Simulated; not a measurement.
# C7H3N at 3 levels of theory: results, times and hardware

C7H3N (SMILES C#CC#CC(=C)C#N) has 11 atoms, and is taken here as neutral and with spin multiplicity 1. A run at the CCSD(T)/def2-SVP level (127 basis functions) needed 39 s, on 2 threads of an Arm Neoverse V1.

Neighbour distances: C–N 1.16 Å, C–C 1.22 to 1.44 Å, C–H 1.07 to 1.09 Å. Single points, run with an electronic-structure code. Hardware for each run: 2 threads of an Arm Neoverse V1.

| Method | Basis | Energy (hartree) | Correlation energy (hartree) | Wall time | Notes |
| --- | --- | --- | --- | --- | --- |
| MP2 | def2-TZVPP (290 functions) | −322.46642 | −1.23995 | 15 s | 8 frozen orbitals |
| CCSD(T) | def2-SVP (127 functions) | −321.97582 | −1.11105 | 39 s | 8 frozen orbitals |

No ratio is drawn from the two times, since the runs differ in settings.

Another geometry was used too. Neighbour distances: C–N 1.15 Å, C–C 1.21 to 1.42 Å, C–H 1.05 to 1.08 Å. Single point, run with an electronic-structure code. Settings: def2-SVP (127 functions); no search from other starts. r²SCAN-D4 took 2.6 s on 2 threads of an Arm Neoverse V1. Result: energy −322.68885 hartree.

The CCSD(T)/def2-SVP run was launched with `dft run input.yaml --threads 2 --pin off --max-ram 4350MiB --events-out events.jsonl --progress --plain --runs-dir runs`.

Each time is the wall time of a single run on a host shared with other jobs, which makes it rough. The times of the program are those of a development build of December 2026. Unless noted, its times include a search for a lower state from other starts. Results belong to these settings; their convergence is not shown here.
